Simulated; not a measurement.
The cost of calculations on C6H10Si

C6H10Si (SMILES C#CCC1CC[SiH2]1) has 17 atoms, and is taken here as neutral and with spin multiplicity 1. A run at the r²SCAN-D4/def2-SVP level (152 basis functions) took 1.8 s, on 4 threads of an Arm Neoverse V2. Every run below took under ten seconds.

Neighbour distances: Si–C 1.91 to 1.92 Å, C–C 1.20 to 1.54 Å, Si–H 1.46 Å, C–H 1.05 to 1.09 Å. Single points, computed with an electronic-structure code. Each run used 4 threads of an Arm Neoverse V2.

Method     Basis                     Energy (hartree)  Wall time  Notes
r²SCAN-D4  def2-SVP (152 functions)  −523.61319        1.8 s      no search from other starts
HF         STO-3G (49 functions)     −515.77874        0.16 s

No cost ratio is given, since the runs differ in settings.

The r²SCAN-D4/def2-SVP run was launched with:
    dft run input.yaml --threads 4 --pin off --max-ram 7830MiB --events-out events.jsonl --progress --plain --runs-dir runs

Times are wall-clock times, each measured once on a shared host, where other jobs can slow it. The program was a development build of December 2026, and later builds may differ in speed. Unless noted, its times include a search for a lower state from other starts. Results belong to these settings; their convergence is not shown here.
